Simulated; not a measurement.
# Timings for C2H7NS: RPBE and CCSD

C2H7NS (SMILES NCCS) has 11 atoms, and is taken here as neutral and with spin multiplicity 3, which need not be its ground state. A run at the CCSD/STO-3G level (31 basis functions) took 0.70 s, on 2 threads of an AMD EPYC 7B13 (Zen 3). Every run below took under five minutes.

Neighbour distances include: C–S 1.81 Å, C–N 1.45 Å, C–C 1.52 Å, S–H 1.34 Å. Single point, run with an electronic-structure code. Settings: STO-3G (31 functions); unrestricted. CCSD (8 frozen orbitals) took 0.70 s on 2 threads of an AMD EPYC 7B13 (Zen 3). Result: energy −525.71719 hartree, correlation energy −0.21303 hartree.

Another geometry was used too. Neighbour distances include: C–S 1.82 Å, C–N 1.48 Å, C–C 1.41 Å, S–H 1.22 Å. No bond of normal length joins C2H6NS and H, which come within 1.36 Å. The geometry need not be a minimum. Single point with forces, computed with an electronic-structure code. Settings: aug-cc-pVTZ (349 functions); restricted open-shell. RPBE-D3(BJ) took 65 s on 2 threads of an AMD EPYC 7B13 (Zen 3). Result: energy −533.18552 hartree, dipole 2.13 D.

The CCSD/STO-3G run was launched with `dft run in.yaml --threads 2 --pin off --events-out ev --progress --plain --max-ram 4352MiB`.

Times are wall-clock times, each measured once on a shared host, where other jobs can slow it. The times of the program are those of a development build of December 2026. Unless noted, its times include a search for a lower state from other starts. Results belong to these settings; their convergence is not shown here.
